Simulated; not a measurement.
C2H6BFO at 11 levels of theory: results, times and hardware

C2H6BFO has 11 atoms, and is taken here as neutral and with spin multiplicity 1. A run at the CCSD(T)/def2-TZVPP level (239 basis functions) finished in 68 s, on 4 threads of an Intel Xeon Platinum 8488C (Sapphire Rapids). Every run below took under five minutes.

Neighbour distances include: C–F 1.38 Å, C–O 1.50 Å, B–O 1.70 Å, C–C 1.50 Å. Single points, computed with an electronic-structure code. Each one ran with 4 threads of an Intel Xeon Platinum 8488C (Sapphire Rapids).

Method        Basis                       Energy (hartree)  Correlation energy (hartree)  HOMO–LUMO gap (eV)  Dipole (D)  Wall time  Notes
LDA           def2-TZVPP (239 functions)  −277.60496        –                             5.75                –           0.75 s
BLYP-D4       def2-TZVPP (239 functions)  −279.74707        –                             5.76                –           1.2 s
B97M-V        def2-TZVPP (239 functions)  −279.76245        –                             6.48                –           4.0 s
r²SCAN-D4     def2-TZVPP (239 functions)  −279.66720        –                             6.66                3.31        2.2 s      also forces
CAM-B3LYP-D4  def2-TZVPP (239 functions)  −279.70961        –                             10.53               –           1.8 s
HSE06-D4      def2-TZVPP (239 functions)  −279.49333        –                             7.42                –           1.6 s
PBE0-D4       def2-TZVPP (239 functions)  −279.50786        –                             8.20                –           1.5 s
B2PLYP        def2-TZVPP (239 functions)  −279.60810        –                             –                   –           2.9 s      5 frozen orbitals
MP2           def2-QZVPP (465 functions)  −279.30774        −1.01256                      –                   –           14 s       5 frozen orbitals
RPA@PBE       def2-TZVPP (239 functions)  −279.73763        −1.51044                      –                   –           3.0 s      5 frozen orbitals
CCSD(T)       def2-TZVPP (239 functions)  −279.29212        −1.00956                      –                   –           68 s       5 frozen orbitals

At the same numerical settings on the same kind of machine, B2PLYP/def2-TZVPP took about 2.4 times as long as BLYP-D4/def2-TZVPP, RPA@PBE/def2-TZVPP about 2.5 times and CCSD(T)/def2-TZVPP about 56 times. No ratio to BLYP-D4/def2-TZVPP is drawn for r²SCAN-D4/def2-TZVPP or MP2/def2-QZVPP, since the runs differ in settings.

The CCSD(T)/def2-TZVPP run was launched with:
    dft run in.yaml --threads 4 --pin off --events-out ev --progress --plain --max-ram 10444MiB

Times are wall-clock times, each measured once on a shared host, where other jobs can slow it. The times of the program are those of a development build of December 2026. Unless noted, its times include a search for a lower state from other starts. The results hold for the settings shown, and need not be converged.
